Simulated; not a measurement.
# What HF and r²SCAN cost for CH4CdOS

CH4CdOS has 8 atoms, and is taken here as neutral and with spin multiplicity 3, which need not be its ground state. A run at the r²SCAN-D4/def2-SVP level (97 basis functions) needed 4.8 s, on 2 threads of an Arm Neoverse V1. Every run below took under ten seconds.

Neighbour distances: Cd–O 2.28 Å, C–S 1.79 Å, O–H 0.96 Å, C–H 1.09 to 1.10 Å. No bond of normal length joins CH3S and CdHO, which come within 1.91 Å. Single points, computed with an electronic-structure code. Settings: unrestricted. Each run used 2 threads of an Arm Neoverse V1.
- r²SCAN-D4 (def2-SVP, 97 functions; no search from other starts; core potential): 4.8 s; energy −681.33984 hartree
- HF (STO-3G, 50 functions): 3.3 s; energy −5918.23070 hartree

No cost ratio is given, since the runs differ in settings.

The r²SCAN-D4/def2-SVP run was launched with `dft run input.yaml --threads 2 --pin off --max-ram 5220MiB --events-out events.jsonl --progress --plain --runs-dir runs`.

Each time is the wall time of a single run on a host shared with other jobs, which makes it rough. The times of the program are those of a development build of December 2026. Unless noted, its times include a search for a lower state from other starts. The results hold for the settings shown, and need not be converged.
